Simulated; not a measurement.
# The cost of calculations on CH3NOSSi

CH3NOSSi has 8 atoms, and is taken here as neutral and with spin multiplicity 1. A run at the CCSD(T)/def2-TZVPP level (219 basis functions) took 1.7 min, on 2 threads of an Arm Neoverse V2. Every run below took under five minutes.

Neighbour distances include: Si–S 2.17 Å, C–S 1.78 Å, Si–N 1.74 Å, Si–C 2.21 Å. Single points, run with an electronic-structure code. Each run used 2 threads of an Arm Neoverse V2.

| Method | Basis | Energy (hartree) | Correlation energy (hartree) | HOMO–LUMO gap (eV) | Dipole (D) | Wall time | Notes |
| --- | --- | --- | --- | --- | --- | --- | --- |
| BLYP-D4 | def2-TZVPP (219 functions) | −857.66255 | – | 4.85 | – | 2.6 s |  |
| revPBE-D4 | def2-TZVPP (219 functions) | −857.53232 | – | 4.92 | – | 2.5 s |  |
| B97M-V | def2-TZVPP (219 functions) | −857.48468 | – | 5.45 | – | 11 s |  |
| r²SCAN-D4 | def2-TZVPP (219 functions) | −857.55281 | – | 5.45 | 0.66 | 6.5 s | also forces |
| HF | 6-31++G** (116 functions) | −855.38204 | – | – | – | 3.8 s | unrestricted |
| HSE06-D4 | def2-TZVPP (219 functions) | −857.22748 | – | 6.20 | – | 4.1 s |  |
| LC-ωPBE | def2-TZVPP (219 functions) | −857.37031 | – | 11.87 | – | 3.4 s |  |
| PBE0-D4 | def2-TZVPP (219 functions) | −857.24949 | – | 6.98 | – | 3.8 s |  |
| B2PLYP | def2-TZVPP (219 functions) | −857.32014 | – | – | – | 6.5 s | 13 frozen orbitals |
| MP2 | def2-QZVPP (401 functions) | −856.47764 | −0.94287 | – | – | 20 s | 13 frozen orbitals |
| RPA@PBE | def2-TZVPP (219 functions) | −856.83722 | −1.39833 | – | – | 7.0 s | 13 frozen orbitals |
| CCSD(T) | def2-TZVPP (219 functions) | −856.45162 | −0.94460 | – | – | 1.7 min | 13 frozen orbitals |

With matching settings and hardware, B2PLYP/def2-TZVPP took about 2.6 times as long as BLYP-D4/def2-TZVPP, RPA@PBE/def2-TZVPP about 2.7 times and CCSD(T)/def2-TZVPP about 40 times. No ratio to BLYP-D4/def2-TZVPP is drawn for r²SCAN-D4/def2-TZVPP or MP2/def2-QZVPP, since the runs differ in settings.

The CCSD(T)/def2-TZVPP run was launched with `dft run in.yaml --threads 2 --pin off --events-out ev --progress --plain --max-ram 4352MiB`.

Times are wall-clock times, each measured once on a shared host, where other jobs can slow it. The program was a development build of December 2026, and later builds may differ in speed. Unless noted, its times include a search for a lower state from other starts. The results hold for the settings shown, and need not be converged.
